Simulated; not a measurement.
# CH2BClO: results and run times by method

CH2BClO has 6 atoms, and is taken here with a charge of +1 and with spin multiplicity 2. A run at the CCSD(T)/def2-TZVPP level (163 basis functions) took 2.1 min, on 2 threads of an Arm Neoverse V1.

Neighbour distances include: B–Cl 1.72 Å, C–O 1.52 Å, B–O 1.32 Å, B–C 1.50 Å. Single points, computed with an electronic-structure code. Settings: unrestricted. Each run used 2 threads of an Arm Neoverse V1.

| Method | Basis | Energy (hartree) | Correlation energy (hartree) | Wall time | Notes |
| --- | --- | --- | --- | --- | --- |
| PBE-D4 | def2-TZVPP (163 functions) | −598.94693 | – | 6.0 s |  |
| r²SCAN-D4 | def2-TZVPP (163 functions) | −599.18985 | – | 12 s |  |
| B3LYP-D4 | def2-TZVPP (163 functions) | −599.31287 | – | 6.5 s |  |
| PBE0-D4 | def2-TZVPP (163 functions) | −598.97744 | – | 6.0 s |  |
| ωB97M-V | def2-TZVPP (163 functions) | −599.21284 | – | 37 s |  |
| B2PLYP | def2-TZVPP (163 functions) | −599.04923 | – | 13 s | 8 frozen orbitals |
| MP2 | def2-QZVPP (301 functions) | −598.51303 | −0.69071 | 46 s | 8 frozen orbitals |
| CCSD(T) | def2-TZVPP (163 functions) | −598.51043 | −0.70710 | 2.1 min | 8 frozen orbitals |

No ratio to PBE-D4/def2-TZVPP is drawn for the higher levels, because of different settings or searches for a lower state.

The CCSD(T)/def2-TZVPP run was launched with `dft run in.yaml --threads 2 --pin off --events-out ev --progress --plain --max-ram 4352MiB`.

Each time is the wall time of a single run on a host shared with other jobs, which makes it rough. The times of the program are those of a development build of December 2026. Unless noted, its times include a search for a lower state from other starts. The results hold for the settings shown, and need not be converged.
